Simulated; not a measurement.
# Timings for C2H3BBrNO: LDA, CCSD(T) and more

C2H3BBrNO (SMILES OB1CN=C1Br) has 9 atoms, and is taken here as neutral and with spin multiplicity 1. A run at the CCSD(T)/def2-TZVPP level (245 basis functions) took 4.2 min, on 4 threads of an Arm Neoverse V2.

Neighbour distances include: C–Br 1.88 Å, B–O 1.33 Å, C–N 1.28 to 1.52 Å, B–C 1.57 to 1.59 Å. Single points, computed with an electronic-structure code. Each run used 4 threads of an Arm Neoverse V2.

| Method | Basis | Energy (hartree) | Correlation energy (hartree) | HOMO–LUMO gap (eV) | Dipole (D) | Wall time | Notes |
| --- | --- | --- | --- | --- | --- | --- | --- |
| LDA | def2-TZVPP (245 functions) | −2801.57904 | – | 3.40 | – | 1.3 s |  |
| revPBE-D4 | def2-TZVPP (245 functions) | −2806.83449 | – | 3.56 | – | 2.1 s |  |
| B97M-V | def2-TZVPP (245 functions) | −2806.61655 | – | 4.21 | – | 9.5 s |  |
| r²SCAN-D4 | def2-TZVPP (245 functions) | −2806.95372 | – | 3.97 | 2.61 | 5.5 s | also forces |
| HSE06-D4 | def2-TZVPP (245 functions) | −2806.52760 | – | 5.21 | – | 3.6 s |  |
| PBE0-D4 | def2-TZVPP (245 functions) | −2806.53525 | – | 6.00 | – | 3.2 s |  |
| ωB97X-V | def2-TZVPP (245 functions) | −2806.78841 | – | 10.74 | – | 8.0 s |  |
| PBE-QIDH | def2-TZVPP (245 functions) | −2806.18065 | – | – | – | 6.5 s | 14 frozen orbitals |
| MP2 | def2-QZVPP (464 functions) | −2805.54131 | −1.49375 | – | – | 26 s | 14 frozen orbitals |
| RPA@PBE | def2-TZVPP (245 functions) | −2805.64165 | −1.72309 | – | – | 7.5 s | 14 frozen orbitals |
| CCSD(T) | def2-TZVPP (245 functions) | −2805.17514 | −1.18720 | – | – | 4.2 min | 14 frozen orbitals |

At the same numerical settings on the same kind of machine, PBE-QIDH/def2-TZVPP took about 5.0 times as long as LDA/def2-TZVPP, RPA@PBE/def2-TZVPP about 5.8 times and CCSD(T)/def2-TZVPP about 190 times. No ratio to LDA/def2-TZVPP is drawn for r²SCAN-D4/def2-TZVPP or MP2/def2-QZVPP, since the runs differ in settings.

The CCSD(T)/def2-TZVPP run was launched with `dft run in.yaml --threads 4 --pin off --events-out ev --progress --plain --max-ram 10444MiB`.

Times are wall-clock times, each measured once on a shared host, where other jobs can slow it. The times of the program are those of a development build of December 2026. Unless noted, its times include a search for a lower state from other starts. The results hold for the settings shown, and need not be converged.
